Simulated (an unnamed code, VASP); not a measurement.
# TlInAs2: PBEsol and r²SCAN

The system is a crystal of composition TlInAs2. A relaxation of cell and atoms at the r²SCAN+rVV10 level (8 atoms, 6×6×6 k mesh) took 2.6 min in the unnamed code, on 2 threads of an AMD EPYC 7R13 (Zen 3).

Starting cell: 8 atoms, space group I-42d, edges of 7.545 Å, angles of 131.8°, 131.8° and 70.5°, 29.22 Å³ per atom. Relaxation of cell and atoms, run with the unnamed code. Further output: fields on a grid. Settings: plane waves to 500 eV with PAW; a 6×6×6 k mesh; no spin polarisation. r²SCAN+rVV10 took 2.6 min on 2 threads of an AMD EPYC 7R13 (Zen 3). Result: relaxed volume 29.14 Å³/atom, no gap.

The cell is the same as at the start above. Single point with forces and stress, computed with VASP 6.6.1. Settings: plane waves to 500 eV with PAW (As, In_d, Tl_d); a 6×6×6 k mesh; no spin polarisation; PBEsol. Result: no gap, pressure 0.1 GPa.

The r²SCAN+rVV10 run was launched with `dft run input.yaml --threads 2 --pin off --max-ram 20275MiB --backend cpu --events-out ev --progress --plain --runs-dir out`.

Times are wall-clock times, each measured once on a host shared with other jobs, which makes it rough. The unnamed code was a development build of December 2026, and later builds may differ in speed. The results hold for the settings shown, and need not be converged.
